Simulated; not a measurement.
# TaZn2N3 at 2 levels of theory: results, times and hardware

The system is a crystal of composition TaZn2N3. A relaxation of cell and atoms at the r²SCAN+rVV10 level (6 atoms, 6×6×8 k mesh) finished in 39 s, on 2 threads of an Arm Neoverse V1.

Starting cell: 6 atoms, space group P6/mmm, edges of 5.158, 5.158 and 2.811 Å, angles of 90°, 90° and 120°, 10.79 Å³ per atom. Relaxation of cell and atoms, run with an electronic-structure code. Settings: plane waves to 500 eV with PAW; a 6×6×8 k mesh; no spin polarisation. r²SCAN+rVV10 took 39 s on 2 threads of an Arm Neoverse V1. Result: relaxed volume 10.85 Å³/atom, no gap.

Starting cell: 6 atoms, space group P6/mmm, edges of 5.416, 5.416 and 2.989 Å, angles of 90°, 90° and 120°, 12.66 Å³ per atom. Relaxation of cell and atoms, run with an electronic-structure code. Further output: fields on a grid. Settings: plane waves to 420 eV with PAW; a 6×6×8 k mesh; no spin polarisation. PBEsol took 24 s on 2 threads of an Arm Neoverse V1. Result: relaxed volume 10.79 Å³/atom, no gap.

The r²SCAN+rVV10 run was launched with `dft run input.yaml --threads 2 --pin off --max-ram 2211MiB --backend cpu --events-out ev --progress --plain --runs-dir out`.

Each time is the wall time of a single run on a shared host, where other jobs can slow it. The program was a development build of December 2026, and later builds may differ in speed. The results hold for the settings shown, and need not be converged.
